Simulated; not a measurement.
# Timings for C2H8KNSn: PBE0, CCSD(T) and more

C2H8KNSn has 13 atoms, and is taken here as neutral and with spin multiplicity 1. A run at the CCSD(T)/def2-SVP level (132 basis functions) finished in 36 s, on 2 threads of an Arm Neoverse V2. Every run below took under a minute.

Neighbour distances include: K–Sn 3.51 Å, Sn–N 2.27 Å, Sn–C 2.28 Å, K–N 2.60 Å. Single points, run with an electronic-structure code. Settings: core potential. Each run used 2 threads of an Arm Neoverse V2.
- PBE0 (def2-SVPD, 183 functions; also forces): 8.4 s; energy −949.53466 hartree, HOMO–LUMO gap 3.43 eV, dipole 8.36 D
- MP2 (def2-TZVPP, 288 functions; 12 frozen orbitals): 12 s; energy −948.50997 hartree, correlation energy −1.08961 hartree
- CCSD(T) (def2-SVP, 132 functions; 12 frozen orbitals): 36 s; energy −947.90514 hartree, correlation energy −0.72144 hartree

No ratio to PBE0/def2-SVPD is drawn for MP2/def2-TZVPP or CCSD(T)/def2-SVP, since the runs differ in settings.

The CCSD(T)/def2-SVP run was launched with `dft run input.yaml --threads 2 --pin off --max-ram 4350MiB --events-out events.jsonl --progress --plain --runs-dir runs`.

Times are wall-clock times, each measured once on a host shared with other jobs, which makes it rough. The times of the program are those of a development build of December 2026. Unless noted, its times include a search for a lower state from other starts. Results belong to these settings; their convergence is not shown here.
